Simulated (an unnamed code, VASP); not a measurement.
# The cost of calculations on AuZnBr3

The system is a periodic cell of composition AuZnBr3. A relaxation of cell and atoms at the r²SCAN+rVV10 level (10 atoms, 6×4×4 k mesh) took 4.3 min in the unnamed code, on 4 threads of an Arm Neoverse V2.

Starting cell: 10 atoms, edges of 6.747, 6.746 and 7.491 Å, angles of 90.2°, 116.6° and 120°, 25.25 Å³ per atom. Relaxation of cell and atoms, run with the unnamed code. Further output: fields on a grid. Settings: plane waves to 500 eV with PAW; a 6×4×4 k mesh; no spin polarisation. r²SCAN+rVV10 took 4.3 min on 4 threads of an Arm Neoverse V2. Result: relaxed volume 24.85 Å³/atom, gap 1.85 eV.

The cell is the same as at the start above. Single point with forces and stress, computed with VASP 6.6.1. Settings: plane waves to 500 eV with PAW (Au, Br, Zn); a 4×4×4 k mesh; no spin polarisation; PBEsol. Result: gap 1.35 eV, pressure 0.1 GPa, largest force 0.018 eV/Å.

The r²SCAN+rVV10 run was launched with `dft run input.yaml --threads 4 --pin off --max-ram 4608MiB --backend cpu --events-out ev --progress --plain --runs-dir out`.

Each time is the wall time of a single run on a shared host, where other jobs can slow it. The times of the unnamed code are those of a development build of December 2026. Gaps are read on the k mesh, which can miss the band edges. The results hold for the settings shown, and need not be converged.
